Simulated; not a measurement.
# How long does CCSD(T) take for C5H12Ge?

C5H12Ge (SMILES C=CC(C)[CH2][GeH3]) has 18 atoms, and is taken here as neutral and with spin multiplicity 1. A run at the CCSD(T)/def2-SVP level (162 basis functions) finished in 99 s, on 2 threads of an Arm Neoverse V2.

Neighbour distances: Ge–C 1.98 Å, C–C 1.34 to 1.54 Å, Ge–H 1.54 to 1.55 Å, C–H 1.09 to 1.10 Å. Single points, computed with an electronic-structure code. Hardware for each run: 2 threads of an Arm Neoverse V2.

| Method | Basis | Energy (hartree) | Correlation energy (hartree) | Wall time | Notes |
| --- | --- | --- | --- | --- | --- |
| MP2 | def2-TZVPP (371 functions) | −2272.85725 | −1.12267 | 18 s | 14 frozen orbitals |
| CCSD(T) | def2-SVP (162 functions) | −2272.30528 | −1.04615 | 99 s | 14 frozen orbitals |

No cost ratio is given, since the runs differ in settings.

Another geometry was used too. Neighbour distances: Ge–C 1.97 Å, C–C 1.32 to 1.53 Å, Ge–H 1.50 Å, C–H 1.08 to 1.10 Å. Single point, run with an electronic-structure code. Settings: def2-SVP (162 functions); no search from other starts. r²SCAN-D4 took 4.5 s on 2 threads of an Arm Neoverse V2. Result: energy −2274.18511 hartree, HOMO–LUMO gap 6.12 eV.

The CCSD(T)/def2-SVP run was launched with `dft run input.yaml --threads 2 --pin off --max-ram 5220MiB --events-out events.jsonl --progress --plain --runs-dir runs`.

Times are wall-clock times, each measured once on a shared host, where other jobs can slow it. The times of the program are those of a development build of December 2026. Unless noted, its times include a search for a lower state from other starts. Results belong to these settings; their convergence is not shown here.
